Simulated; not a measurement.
# What PBE and HSE06 cost for Hf31O63F

The system is a supercell of composition Hf31O63F with a charge of −3 per cell. A run at the HSE06 level (95 atoms, 1×1×1 k mesh) took 26 s, on one NVIDIA H100 GPU and 4 threads of an AMD EPYC 7R13 (Zen 3), building on an earlier run. Every run below took under a minute.

Cell: 95 atoms, edges of 10.589, 11.438 and 10.203 Å, angles of 90°, 90° and 62.4°, 11.53 Å³ per atom. Single points with forces, run with an electronic-structure code. Settings: a 1×1×1 k mesh; no spin polarisation. Each one ran with one NVIDIA H100 GPU and 4 threads of an AMD EPYC 7R13 (Zen 3).
- PBE (plane waves to 420 eV with PAW (an earlier set); started from an earlier run): 3.5 s; gap 4.30 eV, largest force 0.016 eV/Å
- r²SCAN (plane waves to 500 eV with PAW (an earlier set)): 7.0 s; gap 4.78 eV, largest force 0.247 eV/Å
- HSE06 (plane waves to 420 eV with PAW (an earlier set); started from an earlier run; also populations and analysis of states): 26 s; gap 5.92 eV, largest force 0.350 eV/Å

No ratio to PBE is drawn for r²SCAN or HSE06, since the runs differ in settings. From PBE to HSE06 the gap goes from 4.30 to 5.92 eV.

Times are wall-clock times, each measured once on a host shared with other jobs, which makes it rough. Other jobs may have used the GPU too. The program was a development build of December 2026, and later builds may differ in speed. Gaps lie between the cell's highest filled and lowest empty level on the k mesh. The results hold for the settings shown, and need not be converged.
